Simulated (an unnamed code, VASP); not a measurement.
Timings for KPd: r²SCAN

The system is a crystal of composition KPd. A relaxation of cell and atoms at the r²SCAN level (2 atoms, 12×12×12 k mesh) needed 56 s in the unnamed code, on 1 thread of an Arm Neoverse V1.

Starting cell: 2 atoms, space group Pm-3m, edges of 3.496 Å, angles of 90°, 21.37 Å³ per atom. Relaxation of cell and atoms, run with the unnamed code. Settings: plane waves to 500 eV with PAW; a 12×12×12 k mesh; no spin polarisation. r²SCAN took 56 s on 1 thread of an Arm Neoverse V1. Result: relaxed volume 25.58 Å³/atom, no gap.

Another cell: 2 atoms, space group Pm-3m, edges of 3.659 Å, angles of 90°, 24.50 Å³ per atom. Single point with fields on a grid, run with VASP 6.6.1. Settings: plane waves to 500 eV with PAW (K_sv, Pd); a 10×10×10 k mesh; no spin polarisation; PBEsol with 1 MPI rank on an Intel Xeon. Result: no gap, pressure 0.1 GPa.

The r²SCAN run was launched with:
    dft run input.yaml --threads 1 --pin off --max-ram 2560MiB --backend cpu --events-out ev --progress --plain --runs-dir out

Each time is the wall time of a single run on a shared host, where other jobs can slow it. The times of the unnamed code are those of a development build of December 2026. The results hold for the settings shown, and need not be converged.
